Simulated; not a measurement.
# C8H16Si at 3 levels of theory: results, times and hardware

C8H16Si has 25 atoms, and is taken here with a charge of +1 and with spin multiplicity 2. A run at the PBE-QIDH/def2-TZVP level (381 basis functions) finished in 43 s, on 4 threads of an Arm Neoverse V2, building on an earlier run. Every run below took under a minute.

Neighbour distances: Si–C 1.88 to 1.91 Å, C–C 1.34 to 1.49 Å, C–H 1.09 to 1.11 Å. Single points, run with an electronic-structure code. Settings: def2-TZVP (381 functions); unrestricted; no search from other starts. Each run used 4 threads of an Arm Neoverse V2.
- PBE-D4 (started from an earlier run): 12 s; energy −603.22576 hartree
- PBE0-D4: 29 s; energy −603.29300 hartree
- PBE-QIDH (13 frozen orbitals; started from an earlier run): 43 s; energy −603.10926 hartree

No ratio to PBE-D4 is drawn for PBE0-D4 or PBE-QIDH, because of different settings or a start from an earlier run.

The PBE-QIDH run was launched with `dft run in.yaml --threads 4 --pin off --events-out ev --progress --plain --max-ram 6963MiB`.

Times are wall-clock times, each measured once on a shared host, where other jobs can slow it. The times of the program are those of a development build of December 2026. Results belong to these settings; their convergence is not shown here.
